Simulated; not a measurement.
What PBE and HSE06 cost for Ga32O49

The system is a supercell of composition Ga32O49. A run at the HSE06 level (81 atoms, 1×1×1 k mesh) needed 52 s, on one NVIDIA H100 GPU and 4 threads of an AMD EPYC 7R13 (Zen 3), building on an earlier run. Every run below took under a minute.

Cell: 81 atoms, edges of 10.798 Å, angles of 55.9°, 9.94 Å³ per atom. Single points with forces, computed with an electronic-structure code. Settings: no spin polarisation. Hardware for each run: one NVIDIA H100 GPU and 4 threads of an AMD EPYC 7R13 (Zen 3).

Method  Basis                         k mesh         Gap (eV)  Largest force (eV/Å)  Wall time  Notes
PBE     PAW (an earlier set), 420 eV  2×2×2 shifted  2.25      0.071                 19 s       started from an earlier run; also populations and analysis of states
r²SCAN  PAW (an earlier set), 500 eV  1×1×1          2.51      0.308                 25 s
HSE06   PAW (an earlier set), 420 eV  1×1×1          3.70      1.044                 52 s       started from an earlier run; also populations and analysis of states

No ratio to PBE is drawn for r²SCAN or HSE06, since the runs differ in settings. A busy host probably lengthened the runs of r²SCAN and HSE06.

Each time is the wall time of a single run on a host shared with other jobs, which makes it rough. Other jobs may have used the GPU too. The times of the program are those of a development build of December 2026. Gaps lie between the cell's highest filled and lowest empty level on the k mesh. The 1×1×1 mesh is coarse, and a denser one would cost more. The results hold for the settings shown, and need not be converged.
